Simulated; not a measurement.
CH3FSi2 at 6 levels of theory: results, times and hardware

CH3FSi2 has 7 atoms, and is taken here as neutral and with spin multiplicity 1. A run at the CCSD(T)/def2-TZVPP level (188 basis functions) needed 26 s, on 2 threads of an Intel Xeon Platinum 8488C (Sapphire Rapids). Every run below took under a minute.

Neighbour distances include: Si–Si 2.52 Å, Si–C 1.76 to 1.77 Å, Si–H 1.67 to 1.70 Å, F–H 0.93 Å. No bond of normal length joins CH2Si2 and HF, which come within 2.40 Å. Single points, computed with an electronic-structure code. Settings: def2-TZVPP (188 functions). Each run used 2 threads of an Intel Xeon Platinum 8488C (Sapphire Rapids).

Method     Energy (hartree)  Correlation energy (hartree)  HOMO–LUMO gap (eV)  Wall time  Notes
PBE-D4     −718.30866        –                             –                   1.2 s
r²SCAN-D4  −718.61927        –                             –                   2.3 s
B3LYP-D4   −718.79387        –                             –                   1.6 s
PBE0-D4    −718.35824        –                             5.00                1.9 s
ωB97M-V    −718.66107        –                             –                   4.6 s
CCSD(T)    −717.61188        −0.70509                      –                   26 s       12 frozen orbitals

With matching settings and hardware, r²SCAN-D4 took about 1.9 times as long as PBE-D4, ωB97M-V about 3.8 times and CCSD(T) about 22 times.

The CCSD(T) run was launched with:
    dft run in.yaml --threads 2 --pin off --events-out ev --progress --plain --max-ram 4352MiB

Each time is the wall time of a single run on a shared host, where other jobs can slow it. The program was a development build of December 2026, and later builds may differ in speed. Unless noted, its times include a search for a lower state from other starts. The results hold for the settings shown, and need not be converged.
